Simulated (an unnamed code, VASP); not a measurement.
# What PBE and HSE06 cost for Ga3AlP4

The system is a crystal of composition Ga3AlP4. A run at the HSE06 level (8 atoms, 4×4×2 k mesh) finished in 31 s in the unnamed code, on one NVIDIA H100 GPU and 2 threads of an AMD EPYC 7R13 (Zen 3).

Cell: 8 atoms, space group P-4m2, edges of 3.862, 3.862 and 10.904 Å, angles of 90°, 20.33 Å³ per atom. Single points with forces, stress and bands on a path, computed with the unnamed code. Settings: no spin polarisation.

| Method | Basis | k mesh | Gap (eV) | Pressure (GPa) | Largest force (eV/Å) | Wall time | Hardware | Notes |
| --- | --- | --- | --- | --- | --- | --- | --- | --- |
| PBE | PAW, 420 eV | 6×6×2 | 1.62 | 2.2 | 0.072 | 14 s | 2 threads, AMD EPYC 7R13 (Zen 3) | also fields on a grid |
| r²SCAN | PAW, 500 eV | 6×6×2 | 1.90 | 0.0 | 0.003 | 11 s | 2 threads, AMD EPYC 7R13 (Zen 3) | also fields on a grid |
| HSE06 | PAW, 420 eV | 4×4×2 | 2.27 | 0.6 | 0.055 | 31 s | 1 × NVIDIA H100 + 2 threads, AMD EPYC 7R13 (Zen 3) |  |
| PBE0 | PAW, 420 eV | 4×4×2 | 2.93 | 0.4 | 0.046 | 41 s | 1 × NVIDIA H100 + 2 threads, AMD EPYC 7R13 (Zen 3) |  |

No ratio to PBE is drawn for r²SCAN, HSE06 or PBE0, since the runs differ in hardware or settings.

Starting cell: 8 atoms, space group P-4m2, edges of 3.897, 3.897 and 10.996 Å, angles of 90°, 20.88 Å³ per atom. Relaxation of cell and atoms, run with VASP 6.6.1. Settings: plane waves to 550 eV with PAW (Al, Ga_d, P); a 6×6×2 k mesh; no spin polarisation; r²SCAN with 1 MPI rank on an AMD EPYC (Zen 5). Result: relaxed volume 20.32 Å³/atom, gap 1.90 eV.

r²SCAN includes a first relaxation with PBE.

Each step of the r²SCAN (VASP) run was launched with `mpirun -np 1 vasp_std > vasp.out`.

Each time is the wall time of a single run on a shared host, where other jobs can slow it. Other jobs may have used the GPU too. The unnamed code was a development build of December 2026, and later builds may differ in speed. Gaps are read on the k mesh, which can miss the band edges. Results belong to these settings; their convergence is not shown here.
